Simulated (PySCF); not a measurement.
# NdB3H12: results and run times by method

NdB3H12 has 16 atoms, and is taken here as neutral and with spin multiplicity 1. A run at the B3LYP level (135 basis functions) needed 16 s in PySCF, on 4 threads of an Intel Xeon Platinum 8259CL (Cascade Lake), building on an earlier run. Every run below took under a minute.

Neighbour distances: Nd–B 2.53 Å, Nd–H 2.32 to 2.35 Å, B–H 1.20 to 1.26 Å. Single points with forces, run with PySCF 2.14.0. Settings: Nd lcecp-1-SVP with ECP49, B def2-SVP, H def2-SVP (135 functions); density fitting; 3 f electrons in the core, outside the multiplicity; started from an earlier run. Hardware for each run: 4 threads of an Intel Xeon Platinum 8259CL (Cascade Lake).

| Method | Energy (hartree) | HOMO–LUMO gap (eV) | Wall time |
| --- | --- | --- | --- |
| BP86 | −115.73006 | 4.51 | 18 s |
| PBE | −115.51759 | 4.44 | 19 s |
| r²SCAN | −115.62384 | 5.07 | 28 s |
| B3LYP | −115.70932 | 6.08 | 16 s |

No ratio to PBE is drawn for r²SCAN or B3LYP, because of a start from an earlier run.

The B3LYP run was launched with `OMP_NUM_THREADS=4 python run.py`.

Times are wall-clock times, each measured once on a shared host, where other jobs can slow it. Results belong to these settings; their convergence is not shown here.
